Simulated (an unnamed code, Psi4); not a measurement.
How long does CCSD(T) take for CCl4?

CCl4 (SMILES ClC(Cl)(Cl)Cl) has 5 atoms, and is taken here as neutral and with spin multiplicity 3, which need not be its ground state. A run at the CCSD(T)/def2-SVP level (86 basis functions) needed 71 s in the unnamed code, on 1 thread of an Intel Xeon 6975P-C (Granite Rapids). Every run below took under five minutes.

Neighbour distances: C–Cl 1.76 Å. Single points, computed with the unnamed code. Settings: def2-SVP (86 functions); unrestricted. Each one ran with 1 thread of an Intel Xeon 6975P-C (Granite Rapids).

Method    Energy (hartree)  Correlation energy (hartree)  Wall time  Notes
SVWN5     −1871.80005       –                             11 s
revPBE    −1877.71246       –                             24 s
r²SCAN    −1877.91900       –                             82 s
HF        −1874.96218       –                             20 s
B3LYP     −1878.08531       –                             3.1 min
HSE06     −1877.35758       –                             1.9 min
PBE0      −1877.38897       –                             2.1 min
PBE-QIDH  −1876.93838       –                             2.0 min    21 frozen orbitals
MP2       −1875.61969       −0.65751                      33 s       21 frozen orbitals
RPA@PBE0  −1875.89505       −1.00886                      2.5 min    21 frozen orbitals
CCSD(T)   −1875.69037       −0.72819                      71 s       21 frozen orbitals

No ratio to SVWN5 is drawn for the higher levels, because of different settings or searches for a lower state. MP2 gives 90 % of the correlation energy of CCSD(T).

The geometry is the same as above. Single points, computed with Psi4 1.11. Settings: def2-SVP (86 functions); unrestricted.

Method   Energy (hartree)  Correlation energy (hartree)  Dipole (D)  Notes
HF       −1874.90657       –                             0.07        also forces
ωB97M-V  −1877.92223       –                             0.67
B2PLYP   −1877.39192       –                             –           21 frozen orbitals; density fitting for correlation
MP2      −1875.61870       −0.71213                      –           21 frozen orbitals
MP3      −1875.65201       −0.74543                      –           21 frozen orbitals

The CCSD(T) run was launched with:
    dft run job.yaml --threads 1 --pin off --max-ram 3480MiB --events-out events.jsonl --progress --plain --runs-dir runs

Each time is the wall time of a single run on a host shared with other jobs, which makes it rough. The unnamed code was a development build of December 2026, and later builds may differ in speed. Unless noted, its times include a search for a lower state from other starts. The results hold for the settings shown, and need not be converged.
